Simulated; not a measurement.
# Timings for C5H8OSi2: r²SCAN, CCSD(T) and more

C5H8OSi2 (SMILES O=CC1=CC=C([SiH3])[SiH2]1) has 16 atoms, and is taken here as neutral and with spin multiplicity 1. A run at the CCSD(T)/def2-SVP level (160 basis functions) took 2.0 min, on 2 threads of an Intel Xeon at 2.5 GHz (Skylake/Cascade Lake). Every run below took under five minutes.

Neighbour distances include: Si–C 1.87 to 1.90 Å, C–O 1.21 Å, C–C 1.36 to 1.48 Å, Si–H 1.49 Å. Single points, run with an electronic-structure code. Hardware for each run: 2 threads of an Intel Xeon at 2.5 GHz (Skylake/Cascade Lake).

| Method | Basis | Energy (hartree) | Correlation energy (hartree) | Wall time | Notes |
| --- | --- | --- | --- | --- | --- |
| MP2 | def2-TZVPP (382 functions) | −848.06175 | −1.24981 | 62 s | 16 frozen orbitals |
| CCSD(T) | def2-SVP (160 functions) | −847.43432 | −1.13019 | 2.0 min | 16 frozen orbitals |

No cost ratio is given, since the runs differ in settings.

Another geometry was used too. Neighbour distances include: Si–C 1.88 to 1.91 Å, C–O 1.21 Å, C–C 1.35 to 1.44 Å, Si–H 1.46 Å. Single point, computed with an electronic-structure code. Settings: def2-SVP (160 functions); no search from other starts. r²SCAN-D4 took 7.2 s on 2 threads of an Intel Xeon at 2.5 GHz (Skylake/Cascade Lake). Result: energy −848.92118 hartree, HOMO–LUMO gap 2.53 eV.

The CCSD(T)/def2-SVP run was launched with `dft run input.yaml --threads 2 --pin off --max-ram 5220MiB --events-out events.jsonl --progress --plain --runs-dir runs`.

Times are wall-clock times, each measured once on a host shared with other jobs, which makes it rough. The program was a development build of December 2026, and later builds may differ in speed. Unless noted, its times include a search for a lower state from other starts. Results belong to these settings; their convergence is not shown here.
